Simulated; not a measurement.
# The cost of calculations on Cu2Cl2

Cu2Cl2 has 4 atoms, and is taken here with a charge of −1 and with spin multiplicity 2. A run at the PBE0-D4/def2-TZVPD level (188 basis functions) needed 11 s, on 4 threads of an Arm Neoverse V1, building on an earlier run.

Neighbour distances: Cu–Cu 2.28 Å, Cu–Cl 2.26 Å. Single points, run with an electronic-structure code. Settings: def2-TZVPD (188 functions); unrestricted; no search from other starts; started from an earlier run. Each one ran with 4 threads of an Arm Neoverse V1.

| Method | Energy (hartree) | Wall time |
| --- | --- | --- |
| PBE-D4 | −4200.80175 | 3.7 s |
| r²SCAN-D4 | −4201.57192 | 13 s |
| PBE0-D4 | −4200.85928 | 11 s |

No ratio to PBE-D4 is drawn for r²SCAN-D4 or PBE0-D4, because of a start from an earlier run. The highest filled level lies above zero in at least one run, where the extra charge is then held only by the finite basis.

The PBE0-D4 run was launched with `dft run in.yaml --threads 4 --pin off --events-out ev --progress --plain --max-ram 3916MiB`.

Each time is the wall time of a single run on a host shared with other jobs, which makes it rough. The times of the program are those of a development build of December 2026. The results hold for the settings shown, and need not be converged.
